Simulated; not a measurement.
The cost of calculations on La16HO23

The system is a supercell of composition La16HO23 with a charge of +1 per cell. A run at the HSE06 level (40 atoms, 1×1×1 shifted k mesh) finished in 75 s, on 8 threads of an Intel Xeon Platinum 8488C (Sapphire Rapids), building on an earlier run.

Cell: 40 atoms, edges of 7.881, 7.881 and 12.376 Å, angles of 90°, 90° and 120°, 16.64 Å³ per atom. Single points with forces, computed with an electronic-structure code. Settings: a 1×1×1 shifted k mesh; no spin polarisation. Each one ran with 8 threads of an Intel Xeon Platinum 8488C (Sapphire Rapids).

Method  Basis                         Gap (eV)  Largest force (eV/Å)  Wall time  Notes
PBE     PAW (an earlier set), 550 eV  3.93      0.025                 6.8 s
r²SCAN  PAW (an earlier set), 500 eV  4.32      0.063                 10 s
HSE06   PAW (an earlier set), 420 eV  5.37      0.229                 75 s       started from an earlier run; also populations and analysis of states

No ratio to PBE is drawn for r²SCAN or HSE06, since the runs differ in settings.

The HSE06 run was launched with:
    dft run input.yaml --threads 8 --pin off --max-ram 18841MiB --backend cpu --events-out ev --progress --plain --runs-dir out

Each time is the wall time of a single run on a shared host, where other jobs can slow it. The times of the program are those of a development build of December 2026. Gaps lie between the cell's highest filled and lowest empty level on the k mesh. The 1×1×1 mesh is coarse, and a denser one would cost more. The results hold for the settings shown, and need not be converged.
